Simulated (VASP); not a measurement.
# Fe2: results and run times by method

The system is a slab of composition Fe2. A run at the r²SCAN level (2 atoms, 3×3×1 k mesh) finished in 7.0 min in VASP, with 1 MPI rank on an Intel Xeon Platinum 8481C (Sapphire Rapids).

Cell: 2 atoms, edges of 2.394, 4.788 and 14.000 Å, angles of 90°, 90° and 120°. Single point with forces, stress and populations, run with VASP 6.6.1. Settings: plane waves to 520 eV with PAW (Fe); a 16×8×1 k mesh; spin-polarised. PBEsol took 2.4 min with 1 MPI rank on an Intel Xeon 6975P-C (Granite Rapids). Result: no gap.

Another structure of this composition: 2 atoms, edges of 4.375, 4.384 and 10.999 Å, angles of 90°. Single point with forces, stress and populations, computed with VASP 6.6.1. Settings: plane waves to 580 eV with PAW (Fe); a 3×3×1 k mesh; spin-polarised. r²SCAN took 7.0 min with 1 MPI rank on an Intel Xeon Platinum 8481C (Sapphire Rapids). Result: no gap.

The time of r²SCAN includes a first step with PBE, which took 2.7 min.

Each step of the r²SCAN run was launched with `mpirun -np 1 vasp_std > vasp.out`.

Each time is the wall time of a single run on a host shared with other jobs, which makes it rough. The 3×3×1 mesh is coarse, and a denser one would cost more. The results hold for the settings shown, and need not be converged.
